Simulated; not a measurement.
# Mo4: results and run times by method

Mo4 has 4 atoms, and is taken here with a charge of −1 and with spin multiplicity 2. A run at the MP2/def2-TZVPD level (160 basis functions) took 9.0 s, on 4 threads of an Intel Xeon Platinum 8259CL (Cascade Lake), building on an earlier run.

Neighbour distances: Mo–Mo 2.08 to 2.93 Å. Single points, computed with an electronic-structure code. Settings: def2-TZVPD (160 functions); unrestricted; no search from other starts; core potential; started from an earlier run. Each one ran with 4 threads of an Intel Xeon Platinum 8259CL (Cascade Lake).

| Method | Energy (hartree) | Correlation energy (hartree) | Wall time | Notes |
| --- | --- | --- | --- | --- |
| LDA | −272.34888 | – | 11 s |  |
| revPBE-D4 | −273.03737 | – | 22 s |  |
| r²SCAN-D4 | −272.87617 | – | 33 s |  |
| PBE0-D4 | −272.66482 | – | 22 s |  |
| MP2 | −271.50216 | −1.45262 | 9.0 s | no frozen orbitals |

No ratio to LDA is drawn for r²SCAN-D4, PBE0-D4 or MP2, because of a start from an earlier run. The highest filled level lies above zero in at least one run, where the extra charge is then held only by the finite basis. ⟨S²⟩ of the unrestricted determinant reaches 9.10, against 0.75 for a pure spin state.

The MP2 run was launched with `dft run in.yaml --threads 4 --pin off --events-out ev --progress --plain --max-ram 3916MiB`.

Times are wall-clock times, each measured once on a shared host, where other jobs can slow it. The program was a development build of December 2026, and later builds may differ in speed. Results belong to these settings; their convergence is not shown here.
